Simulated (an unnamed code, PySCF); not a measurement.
# The cost of calculations on C6H14Te

C6H14Te (SMILES CC(C)[Te]C(C)C) has 21 atoms, and is taken here as neutral and with spin multiplicity 1. A run at the RPA@PBE/def2-SVP level (180 basis functions) took 3.6 s in the unnamed code, on 8 threads of an Arm Neoverse V2.

Neighbour distances: C–Te 2.21 Å, C–C 1.52 Å, C–H 1.10 to 1.11 Å. Single points, computed with the unnamed code. Settings: def2-SVP (180 functions); core potential. Each one ran with 8 threads of an Arm Neoverse V2.

| Method | Energy (hartree) | Correlation energy (hartree) | Wall time | Notes |
| --- | --- | --- | --- | --- |
| PBE | −504.55175 | – | 1.2 s |  |
| SVWN5 | −502.26507 | – | 0.79 s |  |
| r²SCAN | −504.85420 | – | 2.3 s |  |
| HF | −502.16612 | – | 0.65 s |  |
| B3LYP | −504.99667 | – | 1.5 s |  |
| CAM-B3LYP | −504.74355 | – | 1.7 s |  |
| ωB97M-V | −504.71791 | – | 6.0 s |  |
| B2PLYP | −504.32687 | – | 2.9 s | 10 frozen orbitals |
| MP2 | −503.17027 | −1.00413 | 1.4 s | 10 frozen orbitals |
| RPA@PBE | −503.79027 | −1.67711 | 3.6 s | 10 frozen orbitals |

On like hardware and at like settings, B3LYP took about 1.2 times as long as PBE, MP2 about 1.2 times and RPA@PBE about 2.9 times. No ratio to PBE is drawn for ωB97M-V or B2PLYP, since the runs differ in settings.

Another geometry was used too. Neighbour distances: C–Te 2.17 Å, C–C 1.52 Å, C–H 1.09 to 1.10 Å. Single points, computed with PySCF 2.14.0. Settings: def2-SVP (180 functions); core potential.

| Method | Energy (hartree) | HOMO–LUMO gap (eV) | Dipole (D) | Notes |
| --- | --- | --- | --- | --- |
| PBE | −504.54827 | 3.49 | 1.44 |  |
| M06-L | −505.03625 | 3.81 | 1.35 |  |
| B3LYP | −504.99440 | 4.95 | 1.41 |  |
| B2PLYP | −504.32543 | – | – | 10 frozen orbitals |

No ratio to PBE is drawn for M06-L, B3LYP or B2PLYP, since the runs differ in hardware.

The RPA@PBE run was launched with `dft run in.yaml --threads 8 --pin off --max-ram 17400MiB --events-out events.jsonl --progress --plain --runs-dir runs`.

Times are wall-clock times, each measured once on a host shared with other jobs, which makes it rough. The unnamed code was a development build of December 2026, and later builds may differ in speed. Unless noted, its times include a search for a lower state from other starts. Results belong to these settings; their convergence is not shown here.
